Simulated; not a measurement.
# CH3GeLi2: results and run times by method

CH3GeLi2 has 7 atoms, and is taken here with a charge of −1 and with spin multiplicity 1. A run at the r²SCAN-D4/def2-SVPD level (106 basis functions) took 1.0 s, on 2 threads of an Intel Xeon 6975P-C (Granite Rapids). Every run below took under ten seconds.

Neighbour distances include: Ge–C 1.85 Å, Li–Ge 2.48 to 2.73 Å, Li–C 2.34 Å, Li–Li 2.44 Å. Single points, computed with an electronic-structure code. Hardware for each run: 2 threads of an Intel Xeon 6975P-C (Granite Rapids).

| Method | Basis | Energy (hartree) | Wall time | Notes |
| --- | --- | --- | --- | --- |
| r²SCAN-D4 | def2-SVPD (106 functions) | −2131.56679 | 1.0 s | no search from other starts |
| HF | STO-3G (36 functions) | −2105.41836 | 0.18 s |  |

No ratio is drawn from the two times, since the runs differ in settings.

The r²SCAN-D4/def2-SVPD run was launched with `dft run input.yaml --threads 2 --pin off --max-ram 4350MiB --events-out events.jsonl --progress --plain --runs-dir runs`.

Each time is the wall time of a single run on a host shared with other jobs, which makes it rough. The times of the program are those of a development build of December 2026. Unless noted, its times include a search for a lower state from other starts. Results belong to these settings; their convergence is not shown here.
